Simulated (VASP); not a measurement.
The cost of calculations on PtB10

The system is a crystal of composition PtB10. A run at the r²SCAN level (11 atoms, 12×12×10 k mesh) took 16 min in VASP, with 1 MPI rank on an Intel Xeon (Emerald Rapids).

Cell: 11 atoms, space group P6/mmm, edges of 5.591, 5.591 and 4.303 Å, angles of 90°, 90° and 120°, 10.59 Å³ per atom. Single points with forces and stress, run with VASP 6.6.1. Settings: a 12×12×10 k mesh; no spin polarisation.

Method  Basis                Gap (eV)  Pressure (GPa)  Largest force (eV/Å)  Wall time  Hardware
PBE     PAW (B, Pt), 520 eV  none      0.0             0.015                 5.3 min    1 MPI rank, AMD EPYC 9R14 (Zen 4)
r²SCAN  PAW (B, Pt), 550 eV  none      −1.2            0.075                 16 min     1 MPI rank, Intel Xeon (Emerald Rapids)

No cost ratio is given, since the runs differ in hardware and settings. The time of r²SCAN includes a first step with PBE, which took 4.3 min.

Each step of the r²SCAN run was launched with:
    mpirun -np 1 vasp_std > vasp.out

Each time is the wall time of a single run on a host shared with other jobs, which makes it rough. Results belong to these settings; their convergence is not shown here.
